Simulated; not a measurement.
C6H7F3 at 2 levels of theory: results, times and hardware

C6H7F3 (SMILES FC=C1CC(C(F)F)C1) has 16 atoms, and is taken here as neutral and with spin multiplicity 1. A run at the r²SCAN-D4/def2-SVP level (161 basis functions) finished in 2.0 s, on 4 threads of an Arm Neoverse V2.

Neighbour distances: C–F 1.35 to 1.36 Å, C–C 1.32 to 1.54 Å, C–H 1.08 to 1.10 Å. Single points, computed with an electronic-structure code. Each run used 4 threads of an Arm Neoverse V2.

Method     Basis                     Energy (hartree)  Wall time  Notes
r²SCAN-D4  def2-SVP (161 functions)  −531.65918        2.0 s      no search from other starts
HF         STO-3G (52 functions)     −522.57713        0.20 s

No ratio is drawn from the two times, since the runs differ in settings.

The r²SCAN-D4/def2-SVP run was launched with:
    dft run input.yaml --threads 4 --pin off --max-ram 7830MiB --events-out events.jsonl --progress --plain --runs-dir runs

Times are wall-clock times, each measured once on a host shared with other jobs, which makes it rough. The times of the program are those of a development build of December 2026. Unless noted, its times include a search for a lower state from other starts. Results belong to these settings; their convergence is not shown here.
